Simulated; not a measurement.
# What PBE and CCSD(T) cost for MgH2OCl

MgH2OCl has 5 atoms, and is taken here with a charge of +1 and with spin multiplicity 1. A run at the CCSD(T)/def2-TZVPP level (133 basis functions) took 15 s, on 2 threads of an Arm Neoverse V2.

Neighbour distances: Mg–O 1.73 Å, Cl–H 1.28 Å, O–H 0.96 Å. No bond of normal length joins MgHO and HCl, which come within 2.29 Å. Single points, computed with an electronic-structure code. Settings: def2-TZVPP (133 functions). Each run used 2 threads of an Arm Neoverse V2.
- PBE-D4: 1.2 s; energy −736.10817 hartree
- r²SCAN-D4: 2.3 s; energy −736.40658 hartree
- B3LYP-D4: 1.5 s; energy −736.53946 hartree
- PBE0-D4: 1.5 s; energy −736.16031 hartree, HOMO–LUMO gap 3.46 eV
- ωB97M-V: 4.8 s; energy −736.43952 hartree
- CCSD(T) (7 frozen orbitals): 15 s; energy −735.62910 hartree, correlation energy −0.67970 hartree

On like hardware and at like settings, r²SCAN-D4 took about 1.8 times as long as PBE-D4, ωB97M-V about 3.8 times and CCSD(T) about 12 times.

The CCSD(T) run was launched with `dft run in.yaml --threads 2 --pin off --events-out ev --progress --plain --max-ram 4352MiB`.

Each time is the wall time of a single run on a shared host, where other jobs can slow it. The program was a development build of December 2026, and later builds may differ in speed. Unless noted, its times include a search for a lower state from other starts. Results belong to these settings; their convergence is not shown here.
